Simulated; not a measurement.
# Timings for AlBSiH5F: r²SCAN, CCSD(T) and more

AlBSiH5F (SMILES [F][Al+][BH2-][SiH3]) has 9 atoms, and is taken here as neutral and with spin multiplicity 1. A run at the CCSD(T)/def2-SVP level (89 basis functions) needed 3.3 s, on 1 thread of an Intel Xeon 6975P-C (Granite Rapids).

Neighbour distances include: Al–F 1.65 Å, B–Si 2.03 Å, Al–B 2.10 Å, Si–H 1.49 to 1.50 Å. Single points, computed with an electronic-structure code. Each one ran with 1 thread of an Intel Xeon 6975P-C (Granite Rapids).
- PBE0 (def2-TZVPD, 208 functions; also forces): 6.0 s; energy −659.35755 hartree, HOMO–LUMO gap 5.63 eV, dipole 2.12 D
- MP2 (def2-TZVPP, 216 functions; 12 frozen orbitals): 3.9 s; energy −658.55869 hartree, correlation energy −0.57727 hartree
- CCSD(T) (def2-SVP, 89 functions; 12 frozen orbitals): 3.3 s; energy −658.14809 hartree, correlation energy −0.51221 hartree

No ratio to PBE0/def2-TZVPD is drawn for MP2/def2-TZVPP or CCSD(T)/def2-SVP, since the runs differ in settings.

Another geometry was used too. Neighbour distances include: Al–F 1.66 Å, B–Si 1.98 Å, Al–B 2.03 Å, Si–H 1.48 to 1.49 Å. Single point, run with an electronic-structure code. Settings: def2-SVP (89 functions); no search from other starts. r²SCAN-D4 took 1.3 s on 1 thread of an Intel Xeon 6975P-C (Granite Rapids). Result: energy −659.26949 hartree, HOMO–LUMO gap 4.67 eV.

The CCSD(T)/def2-SVP run was launched with `dft run input.yaml --threads 1 --pin off --max-ram 2610MiB --events-out events.jsonl --progress --plain --runs-dir runs`.

Times are wall-clock times, each measured once on a host shared with other jobs, which makes it rough. The program was a development build of December 2026, and later builds may differ in speed. Unless noted, its times include a search for a lower state from other starts. Results belong to these settings; their convergence is not shown here.
